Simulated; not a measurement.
# Timings for MgAl143N144: PBE, HSE06 and more

The system is a supercell of composition MgAl143N144. A run at the HSE06 level (288 atoms, 1×1×1 shifted k mesh) finished in 8.4 min, on one NVIDIA GB200 GPU and 8 threads of an Arm Neoverse V2. Every run below took under ten minutes.

Cell: 288 atoms, edges of 12.455, 16.180 and 14.951 Å, angles of 90°, 10.46 Å³ per atom. Single points with forces, populations and analysis of states, run with an electronic-structure code. Settings: a 1×1×1 shifted k mesh; spin-polarised; symmetry off.

| Method | Basis | Gap (eV) | Largest force (eV/Å) | Net moment (μB) | Wall time | Hardware |
| --- | --- | --- | --- | --- | --- | --- |
| PBE | PAW, 420 eV | 0.08 | 0.045 | 1.00 | 41 s | 1 × NVIDIA H100 + 4 threads, AMD EPYC 7R13 (Zen 3) |
| r²SCAN | PAW, 500 eV | 0.12 | 0.249 | 1.00 | 61 s | 1 × NVIDIA H100 + 4 threads, AMD EPYC 7R13 (Zen 3) |
| HSE06 | PAW, 420 eV | 0.57 | 0.929 | 1.00 | 8.4 min | 1 × NVIDIA GB200 + 8 threads, Arm Neoverse V2 |

No ratio to PBE is drawn for r²SCAN or HSE06, since the runs differ in hardware or settings. The gap is 0.49 eV wider with HSE06 than with PBE.

The HSE06 run was launched with `dft run in.yaml --threads 8 --pin off --max-ram 118750MiB --runs-dir r --events-out ev --progress --plain --backend cuda --devices 0, --max-vram 170GiB`.

Each time is the wall time of a single run on a host shared with other jobs, which makes it rough. Other jobs may have used the GPU too. The program was a development build of December 2026, and later builds may differ in speed. With spin, its times can include a search for a lower state. Gaps lie between the cell's highest filled and lowest empty level on the k mesh. Results belong to these settings; their convergence is not shown here.
